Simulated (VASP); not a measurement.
# The cost of calculations on SrCd7F16

The system is a supercell of composition SrCd7F16. A run at the HSE06 level (24 atoms, 2×2×2 k mesh) finished in 15 min in VASP, on one NVIDIA H100 GPU and 1 MPI rank on an AMD EPYC 7R13 (Zen 3).

Cell: 24 atoms, edges of 7.620 Å, angles of 60°, 13.03 Å³ per atom. Single points with forces and stress, run with VASP 6.6.1. Settings: plane waves to 520 eV with PAW (Cd, F, Sr_sv); a 2×2×2 k mesh; no spin polarisation. Each run used one NVIDIA H100 GPU and 1 MPI rank on an AMD EPYC 7R13 (Zen 3).
- LDA (also fields on a grid): 1.7 min; gap 3.13 eV, pressure −1.8 GPa, largest force 0.012 eV/Å
- HSE06 (PRECFOCK = Fast): 15 min; gap 5.49 eV, pressure 5.7 GPa, largest force 0.052 eV/Å

No cost ratio is given, since the runs differ in settings. The gap is 2.36 eV wider with HSE06 than with LDA. The time of HSE06 includes a first step with PBE, which took 66 s.

Each step of the HSE06 run was launched with `mpirun -np 1 vasp_std > vasp.out`.

Times are wall-clock times, each measured once on a host shared with other jobs, which makes it rough. Other jobs may have used the GPU too. Gaps lie between the cell's highest filled and lowest empty level on the k mesh. Results belong to these settings; their convergence is not shown here.
